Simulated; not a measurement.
The cost of calculations on K8Ta8O23F

The system is a supercell of composition K8Ta8O23F with a charge of +1 per cell. A run at the HSE06 level (40 atoms, 1×1×1 shifted k mesh) finished in 8.1 s, on one NVIDIA GB200 GPU and 8 threads of an Arm Neoverse V2.

Cell: 40 atoms, edges of 7.971 Å, angles of 90°, 12.66 Å³ per atom. Single point with forces, populations and analysis of states, run with an electronic-structure code. Settings: plane waves to 420 eV with PAW; a 1×1×1 shifted k mesh; no spin polarisation; symmetry off. HSE06 took 8.1 s on one NVIDIA GB200 GPU and 8 threads of an Arm Neoverse V2. Result: gap 4.45 eV, largest force 0.185 eV/Å.

Starting cell: 40 atoms, edges of 7.971 Å, angles of 90°, 12.66 Å³ per atom. Its atoms' positions may differ from those above. Relaxation of the atoms, run with an electronic-structure code. Further output: populations. Settings: plane waves to 420 eV with PAW; a 1×1×1 shifted k mesh; no spin polarisation; symmetry off. PBEsol took 3.5 s on one NVIDIA GB200 GPU and 8 threads of an Arm Neoverse V2. Result: gap 2.94 eV.

The HSE06 run was launched with:
    dft run in.yaml --threads 8 --pin off --max-ram 118750MiB --runs-dir r --events-out ev --progress --plain --backend cuda --devices 0, --max-vram 170GiB

Each time is the wall time of a single run on a shared host, where other jobs can slow it. Other jobs may have used the GPU too. The program was a development build of December 2026, and later builds may differ in speed. Gaps lie between the cell's highest filled and lowest empty level on the k mesh. The 1×1×1 mesh is coarse, and a denser one would cost more. The results hold for the settings shown, and need not be converged.
